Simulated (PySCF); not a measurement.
# The cost of calculations on C4H5ClF2

C4H5ClF2 (SMILES FCC=C(Cl)CF) has 12 atoms, and is taken here as neutral and with spin multiplicity 1. A TDDFT calculation at the PBE0/def2-SVPD level (193 basis functions) finished in 20 s in PySCF, on 1 thread of an Arm Neoverse V2. Every run below took under a minute.

Neighbour distances: C–Cl 1.73 Å, C–F 1.37 Å, C–C 1.32 to 1.50 Å, C–H 1.08 to 1.10 Å. TDDFT calculations with polarisability, computed with PySCF 2.14.0 (with in-house routines). Settings: density fitting. Hardware for each run: 1 thread of an Arm Neoverse V2.
- KT3 (aug-cc-pVDZ, 210 functions; 3 singlets): 28 s; lowest singlet excitation 5.40 eV, HOMO–LUMO gap 4.87 eV
- PBE0 (def2-SVPD, 193 functions; 6 singlets and 2 triplets): 20 s; lowest singlet excitation 6.19 eV, HOMO–LUMO gap 6.97 eV
- ωB97X-D (6-31G, 77 functions; 1 singlet and 5 triplets; continuum solvent, benzene): 6.3 s; lowest singlet excitation 6.72 eV, HOMO–LUMO gap 10.95 eV

No ratio to KT3/aug-cc-pVDZ is drawn for PBE0/def2-SVPD or ωB97X-D/6-31G, since the runs differ in settings.

Each time is the wall time of a single run on a shared host, where other jobs can slow it. The results hold for the settings shown, and need not be converged.
